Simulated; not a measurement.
# The cost of calculations on LiF

The system is a crystal of composition LiF. A run at the r²SCAN level (6 atoms, 6×6×8 k mesh) took 13 s, on 1 thread of an Arm Neoverse V2, building on an earlier run.

Cell: 6 atoms, space group P3_121, edges of 4.895, 4.895 and 2.927 Å, angles of 90°, 90° and 120°, 10.12 Å³ per atom. Single points, computed with an electronic-structure code. Settings: a 6×6×8 k mesh; no spin polarisation. Each run used 1 thread of an Arm Neoverse V2.

| Method | Basis | Gap (eV) | Pressure (GPa) | Largest force (eV/Å) | Wall time | Notes |
| --- | --- | --- | --- | --- | --- | --- |
| PBE | PAW, 420 eV | 7.57 | – | – | 9.9 s | started from an earlier run; also bands on a path |
| PBEsol | PAW, 420 eV | 7.42 | −1.9 | 0.035 | 63 s | also forces, stress, bands on a path, DOS, Bader charges, populations and fields on a grid |
| r²SCAN | PAW, 500 eV | 8.31 | – | – | 13 s | started from an earlier run; also analysis of states |

No ratio to PBE is drawn for r²SCAN, since the runs differ in settings.

The r²SCAN run was launched with `dft run input.yaml --threads 1 --pin off --max-ram 2560MiB --backend cpu --events-out ev --progress --plain --runs-dir out`.

Each time is the wall time of a single run on a host shared with other jobs, which makes it rough. The times of the program are those of a development build of December 2026. Gaps are read on the k mesh, which can miss the band edges. Results belong to these settings; their convergence is not shown here.
